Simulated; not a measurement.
The cost of calculations on Pd16H

The system is a slab of composition Pd16H. A run at the r²SCAN level (17 atoms, 6×6×1 k mesh) took 43 s, on 4 threads of an AMD EPYC 9R45 (Zen 5). Every run below took under a minute.

Cell: 17 atoms, edges of 5.501, 5.501 and 23.238 Å, angles of 90°, 90° and 60°. Single points with forces, computed with an electronic-structure code. Settings: a 6×6×1 k mesh; no spin polarisation. Each run used 4 threads of an AMD EPYC 9R45 (Zen 5).

Method         Basis        Gap (eV)  Largest force (eV/Å)  Wall time
PBE            PAW, 420 eV  none      0.322                 16 s
revPBE-D3(BJ)  PAW, 420 eV  none      0.229                 16 s
r²SCAN         PAW, 500 eV  none      0.136                 43 s

No ratio to PBE is drawn for r²SCAN, since the runs differ in settings.

The r²SCAN run was launched with:
    dft run input.yaml --threads 4 --pin off --max-ram 8192MiB --backend cpu --events-out ev --progress --plain --runs-dir out

Each time is the wall time of a single run on a host shared with other jobs, which makes it rough. The times of the program are those of a development build of December 2026. Results belong to these settings; their convergence is not shown here.
